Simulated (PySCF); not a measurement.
# The cost of calculations on C4H7F3OSi

C4H7F3OSi (SMILES FC(F)(F)C1CCO[SiH2]1) has 16 atoms, and is taken here as neutral and with spin multiplicity 1. A TDDFT calculation at the PBE0/def2-SVPD level (252 basis functions) needed 53 s in PySCF, on 1 thread of an Intel Xeon Platinum 8488C (Sapphire Rapids). Every run below took under five minutes.

Neighbour distances include: Si–O 1.63 Å, Si–C 1.92 Å, C–F 1.34 to 1.35 Å, C–O 1.41 Å. TDDFT calculations with polarisability, computed with PySCF 2.14.0 (with in-house routines). Settings: def2-SVPD (252 functions); density fitting. Each run used 1 thread of an Intel Xeon Platinum 8488C (Sapphire Rapids).

| Method | Lowest singlet excitation (eV) | HOMO–LUMO gap (eV) | Wall time | Notes |
| --- | --- | --- | --- | --- |
| PBE | 6.10 | 6.02 | 83 s | 6 singlets and 5 triplets; Tamm–Dancoff |
| PBE0 | 6.94 | 8.38 | 53 s | 6 singlets and 2 triplets |

No ratio is drawn from the two times, since the runs differ in settings.

Each time is the wall time of a single run on a host shared with other jobs, which makes it rough. Results belong to these settings; their convergence is not shown here.
